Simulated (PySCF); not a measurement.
# The cost of calculations on CDyO

CDyO has 3 atoms, and is taken here with a charge of +2 and with spin multiplicity 1. A run at the CAM-B3LYP level (59 basis functions) finished in 1.9 s in PySCF, on 2 threads of an Arm Neoverse V2, building on an earlier run. Every run below took under ten seconds.

Neighbour distances: Dy–C 2.80 Å, C–O 1.12 Å. Single points with forces, run with PySCF 2.14.0. Settings: Dy lcecp-0-SVP with ECP56, C def2-SVP, O def2-SVP (59 functions); density fitting; 10 f electrons in the core, outside the multiplicity; started from an earlier run. Hardware for each run: 2 threads of an Arm Neoverse V2.
- CAM-B3LYP: 1.9 s; energy −143.46052 hartree, HOMO–LUMO gap 11.53 eV
- ωB97X: 1.7 s; energy −143.53275 hartree, HOMO–LUMO gap 14.20 eV

No cost ratio is given, because of a start from an earlier run.

The CAM-B3LYP run was launched with `OMP_NUM_THREADS=2 python run.py`.

Times are wall-clock times, each measured once on a host shared with other jobs, which makes it rough. The results hold for the settings shown, and need not be converged.
